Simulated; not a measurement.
# What PBE and CCSD(T) cost for SnH5S

SnH5S has 7 atoms, and is taken here with a charge of +1 and with spin multiplicity 1. A run at the CCSD(T)/def2-TZVPP level (162 basis functions) needed 19 s, on 2 threads of an Intel Xeon at 2.8 GHz. Every run below took under a minute.

Neighbour distances: Sn–H 1.76 to 2.04 Å, S–H 1.35 Å. No bond of normal length joins H2S, SnH2 and H, which come within 0.85 Å. Single points, computed with an electronic-structure code. Settings: def2-TZVPP (162 functions); core potential. Hardware for each run: 2 threads of an Intel Xeon at 2.8 GHz.
- PBE-D4: 1.2 s; energy −615.01327 hartree
- r²SCAN-D4: 2.3 s; energy −615.23645 hartree
- B3LYP-D4: 1.8 s; energy −615.29913 hartree
- PBE0-D4: 1.6 s; energy −615.05079 hartree, HOMO–LUMO gap 3.85 eV
- ωB97M-V: 4.9 s; energy −615.09069 hartree
- CCSD(T) (9 frozen orbitals): 19 s; energy −614.06186 hartree, correlation energy −0.56755 hartree

At the same numerical settings on the same kind of machine, r²SCAN-D4 took about 1.9 times as long as PBE-D4, ωB97M-V about 4.1 times and CCSD(T) about 16 times.

The CCSD(T) run was launched with `dft run in.yaml --threads 2 --pin off --events-out ev --progress --plain --max-ram 4352MiB`.

Times are wall-clock times, each measured once on a host shared with other jobs, which makes it rough. The program was a development build of December 2026, and later builds may differ in speed. Unless noted, its times include a search for a lower state from other starts. The results hold for the settings shown, and need not be converged.
